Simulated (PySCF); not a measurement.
# The cost of calculations on C12H7F5O3

C12H7F5O3 (SMILES O=C(C=C(O)C=Cc1ccc(O)c(F)c1F)C(F)(F)F) has 27 atoms, and is taken here as neutral and with spin multiplicity 1. An NMR calculation at the B3LYP/pcSseg-1 level (375 basis functions) finished in 7.9 min in PySCF, on 1 thread of an AMD EPYC 9R14 (Zen 4). Every run below took under ten minutes.

Neighbour distances include: C–F 1.33 to 1.35 Å, C–O 1.23 to 1.34 Å, C–C 1.35 to 1.55 Å, O–H 0.97 to 0.99 Å. NMR calculations, computed with PySCF 2.14.0 (with in-house routines). Settings: pcSseg-1 (375 functions); density fitting. Each run used 1 thread of an AMD EPYC 9R14 (Zen 4).
- PBE: 7.7 min; mean C shielding 40.6 ppm, mean H shielding 23.95 ppm, HOMO–LUMO gap 2.39 eV
- B3LYP: 7.9 min; mean C shielding 37.2 ppm, mean H shielding 24.11 ppm, HOMO–LUMO gap 3.63 eV
- PBE0: 5.3 min; mean C shielding 43.4 ppm, mean H shielding 23.90 ppm, HOMO–LUMO gap 3.96 eV

No ratio to PBE is drawn for B3LYP or PBE0, because of possibly different loads on the hosts. A busy host probably lengthened the runs of PBE, B3LYP and PBE0.

Times are wall-clock times, each measured once on a shared host, where other jobs can slow it. Results belong to these settings; their convergence is not shown here.
